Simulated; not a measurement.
# C5H3ClFN at 2 levels of theory: results, times and hardware

C5H3ClFN (SMILES Fc1ncccc1Cl) has 11 atoms, and is taken here as neutral and with spin multiplicity 3, which need not be its ground state. A run at the PBE0/def2-SVPD level (194 basis functions) needed 22 s, on 4 threads of an Arm Neoverse V1. Every run below took under a minute.

Neighbour distances include: C–Cl 1.72 Å, C–F 1.32 Å, C–N 1.30 to 1.33 Å, C–C 1.39 to 1.40 Å. Single point, run with an electronic-structure code. Settings: def2-SVPD (194 functions); unrestricted. PBE0 took 22 s on 4 threads of an Arm Neoverse V1. Result: energy −806.07530 hartree.

Another geometry was used too. Neighbour distances include: C–Cl 1.72 Å, C–F 1.33 Å, C–N 1.31 to 1.32 Å, C–C 1.38 to 1.40 Å. Single point, computed with an electronic-structure code. Settings: def2-SVP (131 functions); unrestricted; no search from other starts. r²SCAN-D4 took 4.8 s on 4 threads of an Arm Neoverse V1. Result: energy −806.36977 hartree.

The PBE0/def2-SVPD run was launched with `dft run input.yaml --threads 4 --pin off --max-ram 7830MiB --events-out events.jsonl --progress --plain --runs-dir runs`.

Times are wall-clock times, each measured once on a host shared with other jobs, which makes it rough. The program was a development build of December 2026, and later builds may differ in speed. Unless noted, its times include a search for a lower state from other starts. The results hold for the settings shown, and need not be converged.
